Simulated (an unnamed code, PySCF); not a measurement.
# The cost of calculations on C4H6F2SSe

C4H6F2SSe (SMILES FC(F)C1CSC[Se]1) has 14 atoms, and is taken here as neutral and with spin multiplicity 1. A run at the CCSD(T)/def2-SVP level (164 basis functions) took 30 s in the unnamed code, on 4 threads of an AMD EPYC 9R45 (Zen 5).

Neighbour distances include: C–Se 1.99 Å, C–S 1.82 to 1.83 Å, C–F 1.36 to 1.37 Å, C–C 1.52 to 1.53 Å. Single points, computed with the unnamed code. Each run used 4 threads of an AMD EPYC 9R45 (Zen 5).

| Method | Basis | Energy (hartree) | Correlation energy (hartree) | Wall time | Notes |
| --- | --- | --- | --- | --- | --- |
| MP2 | def2-TZVPP (360 functions) | −3152.98243 | −1.61470 | 6.6 s | 20 frozen orbitals |
| CCSD(T) | def2-SVP (164 functions) | −3151.88042 | −1.37407 | 30 s | 20 frozen orbitals |

No ratio is drawn from the two times, since the runs differ in settings.

Another geometry was used too. Neighbour distances include: C–Se 1.99 Å, C–S 1.80 to 1.82 Å, C–F 1.35 Å, C–C 1.52 to 1.53 Å. The geometry need not be a minimum. Single point, run with PySCF 2.14.0 (with in-house routines). Settings: pcSseg-1 (197 functions); density fitting; LC-ωPBE. Result: energy −3154.51062 hartree, HOMO–LUMO gap 10.84 eV, dipole 2.62 D.

Another geometry was used too. Neighbour distances include: C–Se 1.99 Å, C–S 1.80 to 1.82 Å, C–F 1.35 to 1.36 Å, C–C 1.52 Å. Single point, computed with the unnamed code. Settings: def2-SVP (164 functions); no search from other starts. r²SCAN-D4 took 1.1 s on 4 threads of an AMD EPYC 9R45 (Zen 5). Result: energy −3154.57643 hartree.

The CCSD(T)/def2-SVP run was launched with `dft run input.yaml --threads 4 --pin off --max-ram 7830MiB --events-out events.jsonl --progress --plain --runs-dir runs`.

Times are wall-clock times, each measured once on a host shared with other jobs, which makes it rough. The unnamed code was a development build of December 2026, and later builds may differ in speed. Unless noted, its times include a search for a lower state from other starts. Results belong to these settings; their convergence is not shown here.
